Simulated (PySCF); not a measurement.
Timings for C2N2S2Y: TPSSh and CAM-B3LYP

C2N2S2Y has 7 atoms, and is taken here with a charge of +1 and with spin multiplicity 1. A run at the CAM-B3LYP level (123 basis functions) needed 12 s in PySCF, on 2 threads of an Arm Neoverse V1, building on an earlier run. Every run below took under a minute.

Neighbour distances: Y–N 2.06 Å, Y–C 3.27 Å, C–S 1.55 Å, C–N 1.22 Å. Single points with forces, run with PySCF 2.14.0. Settings: Y def2-SVP with ECP28, N def2-SVP, C def2-SVP, S def2-SVP (123 functions); density fitting; started from an earlier run. Each run used 2 threads of an Arm Neoverse V1.

Method     Energy (hartree)  HOMO–LUMO gap (eV)  Wall time
CAM-B3LYP  −1019.76458       5.60                12 s
TPSSh      −1019.92558       3.08                16 s

No ratio is drawn from the two times, because of a start from an earlier run.

The CAM-B3LYP run was launched with:
    OMP_NUM_THREADS=2 python run.py

Times are wall-clock times, each measured once on a shared host, where other jobs can slow it. The results hold for the settings shown, and need not be converged.
